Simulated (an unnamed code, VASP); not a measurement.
How long does r²SCAN take for Co5?

The system is a slab of composition Co5. A run at the r²SCAN+rVV10 level (5 atoms, 18×18×1 k mesh) needed 52 min in VASP, with 1 MPI rank on an Intel Xeon.

Cell: 5 atoms, edges of 2.493, 2.493 and 24.074 Å, angles of 90°, 90° and 120°. Single point with forces, stress and fields on a grid, computed with the unnamed code. Settings: plane waves to 420 eV with PAW; a 15×15×1 k mesh; spin-polarised; PBE. Result: no gap, net moment 8.37 μB.

Another structure of this composition: 5 atoms, edges of 2.455, 2.455 and 24.867 Å, angles of 90°, 90° and 120°. Single point with forces, stress and populations, computed with VASP 6.6.1. Settings: plane waves to 580 eV with PAW (Co); an 18×18×1 k mesh; spin-polarised. r²SCAN+rVV10 took 52 min with 1 MPI rank on an Intel Xeon. Result: no gap, largest force 0.010 eV/Å, net moment 8.94 μB.

The time of r²SCAN+rVV10 includes a first step with PBE, which took 14 min.

Each step of the r²SCAN+rVV10 run was launched with:
    mpirun -np 1 vasp_std > vasp.out

Times are wall-clock times, each measured once on a shared host, where other jobs can slow it. Results belong to these settings; their convergence is not shown here.
